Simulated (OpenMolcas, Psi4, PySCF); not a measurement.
# C3H7F: results and run times by method

C3H7F has 11 atoms, and is taken here with a charge of +1 and with spin multiplicity 2. A run at the CCSD(T)/6-31G* level (70 basis functions) finished in 2.0 min in Psi4, on 1 thread of an Intel Xeon Platinum 8259CL (Cascade Lake).

Neighbour distances: C–F 1.39 Å, C–C 1.51 to 1.52 Å, C–H 1.09 to 1.10 Å. Single points, computed with Psi4 1.11. Settings: 6-31G* (70 functions); unrestricted.

| Method | Energy (hartree) | Correlation energy (hartree) | Wall time | Hardware | Notes |
| --- | --- | --- | --- | --- | --- |
| PBE | −217.69439 | – | 68 s | 1 thread, AMD EPYC 7R43 (Zen 3) | also forces |
| r²SCAN | −217.82997 | – | 2.3 min | 1 thread, Intel Xeon Platinum 8488C (Sapphire Rapids) | also forces |
| HF | −216.66063 | – | 6.3 s | 1 thread, Intel Xeon Platinum 8259CL (Cascade Lake) | also forces |
| HSE06 | −217.71711 | – | 2.0 min | 1 thread, AMD EPYC 9R45 (Zen 5) |  |
| PBE0 | −217.69808 | – | 77 s | 1 thread, Intel Xeon Platinum 8488C (Sapphire Rapids) | also forces |
| ωB97M-V | −217.82919 | – | 6.6 min | 1 thread, AMD EPYC 9R45 (Zen 5) |  |
| B2PLYP | −217.69927 | – | 37 s | 1 thread, Intel Xeon 6975P-C (Granite Rapids) | 4 frozen orbitals; density fitting for correlation |
| MP2 | −217.23622 | −0.57559 | 6.0 s | 1 thread, Intel Xeon Platinum 8259CL (Cascade Lake) | 4 frozen orbitals |
| MP3 | −217.25915 | −0.59852 | 6.6 s | 1 thread, Intel Xeon 6975P-C (Granite Rapids) | 4 frozen orbitals |
| CCSD | −217.27031 | −0.60968 | 81 s | 1 thread, Intel Xeon Platinum 8259CL (Cascade Lake) | 4 frozen orbitals |
| CCSD(T) | −217.28920 | −0.62857 | 2.0 min | 1 thread, Intel Xeon Platinum 8259CL (Cascade Lake) | 4 frozen orbitals |

With matching settings and hardware, CCSD(T) took about 20 times as long as MP2. No ratio to MP2 is drawn for MP3, since the runs differ in hardware. MP2 gives 92 % of the correlation energy of CCSD(T).

The geometry is the same as above. Single points, computed with PySCF 2.14.0. Settings: 6-31G* (70 functions); unrestricted.

| Method | Energy (hartree) | Correlation energy (hartree) | Hardware | Notes |
| --- | --- | --- | --- | --- |
| revPBE | −217.89155 | – | 1 thread, Arm Neoverse V2 |  |
| r²SCAN | −217.82996 | – | 1 thread, Arm Neoverse V2 |  |
| PBE0 | −217.69808 | – | 1 thread, Arm Neoverse V2 |  |
| B2PLYP | −217.69924 | – | 1 thread, Arm Neoverse V2 | 4 frozen orbitals |
| CCSD(T) | −217.29608 | −0.61600 | 1 thread, Arm Neoverse V1 | 4 frozen orbitals |

The geometry is the same as above. Single points, computed with OpenMolcas 26.06. Settings: 6-31G* (70 functions). Each run used 1 thread of an Arm Neoverse V1.

| Method | Energy (hartree) | Notes |
| --- | --- | --- |
| PBE | −217.69439 | unrestricted |
| r²SCAN | −217.82996 | unrestricted |
| HF | −216.68008 | unrestricted |
| B3LYP | −217.94978 | unrestricted |
| CCSD(T) | −217.29613 | 4 frozen orbitals; restricted open-shell |

The CCSD(T) (Psi4) run was launched with `psi4 input.inp input.out -n 1`.

Times are wall-clock times, each measured once on a host shared with other jobs, which makes it rough. The results hold for the settings shown, and need not be converged.
